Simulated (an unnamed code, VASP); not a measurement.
# YAu2: results and run times by method

The system is a crystal of composition YAu2. A relaxation of cell and atoms at the r²SCAN level (3 atoms, 12×12×12 k mesh) took 98 s in the unnamed code, on 1 thread of an Arm Neoverse V2.

Starting cell: 3 atoms, space group P6/mmm, edges of 4.690, 4.690 and 3.400 Å, angles of 90°, 90° and 120°, 21.59 Å³ per atom. Relaxation of cell and atoms, computed with the unnamed code. Settings: plane waves to 500 eV with PAW; a 12×12×12 k mesh; no spin polarisation. r²SCAN took 98 s on 1 thread of an Arm Neoverse V2. Result: relaxed volume 21.59 Å³/atom, no gap.

Another cell: 3 atoms, space group P6/mmm, edges of 4.667, 4.667 and 3.303 Å, angles of 90°, 90° and 120°, 20.76 Å³ per atom. Single point with forces and stress, run with VASP 6.6.1. Settings: plane waves to 500 eV with PAW (Au, Y_sv); a 6×6×6 k mesh; no spin polarisation; PBEsol. Result: no gap, pressure −0.1 GPa.

The r²SCAN run was launched with `dft run input.yaml --threads 1 --pin off --max-ram 2560MiB --backend cpu --events-out ev --progress --plain --runs-dir out`.

Times are wall-clock times, each measured once on a shared host, where other jobs can slow it. The unnamed code was a development build of December 2026, and later builds may differ in speed. The results hold for the settings shown, and need not be converged.
